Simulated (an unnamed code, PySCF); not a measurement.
# How long does ωB97X-D take for CH10N2Si2?

CH10N2Si2 (SMILES NC[SiH2]N[SiH3]) has 15 atoms, and is taken here as neutral and with spin multiplicity 1. An NMR calculation at the ωB97X-D/pcSseg-2 level (334 basis functions) finished in 2.2 min in PySCF, on 1 thread of an Arm Neoverse N1.

Neighbour distances include: Si–N 1.74 Å, Si–C 1.91 Å, C–N 1.46 Å, Si–H 1.46 to 1.47 Å. Single points, run with the unnamed code. Hardware for each run: 2 threads of an Intel Xeon at 2.7 GHz.

| Method | Basis | Energy (hartree) | Notes |
| --- | --- | --- | --- |
| r²SCAN-D4 | def2-SVP (128 functions) | −732.19735 | no search from other starts |
| HF | STO-3G (43 functions) | −721.94441 |  |

Another geometry was used too. Neighbour distances include: Si–N 1.73 to 1.74 Å, Si–C 1.90 Å, C–N 1.46 Å, Si–H 1.49 to 1.50 Å. NMR calculation, run with PySCF 2.14.0 (with in-house routines). Settings: pcSseg-2 (334 functions); density fitting. ωB97X-D took 2.2 min on 1 thread of an Arm Neoverse N1. Result: mean C shielding 154.9 ppm, mean H shielding 28.29 ppm, HOMO–LUMO gap 10.74 eV.

The r²SCAN-D4/def2-SVP run was launched with `dft run input.yaml --threads 2 --pin off --max-ram 4350MiB --events-out events.jsonl --progress --plain --runs-dir runs`.

Times are wall-clock times, each measured once on a host shared with other jobs, which makes it rough. The unnamed code was a development build of December 2026. The results hold for the settings shown, and need not be converged.
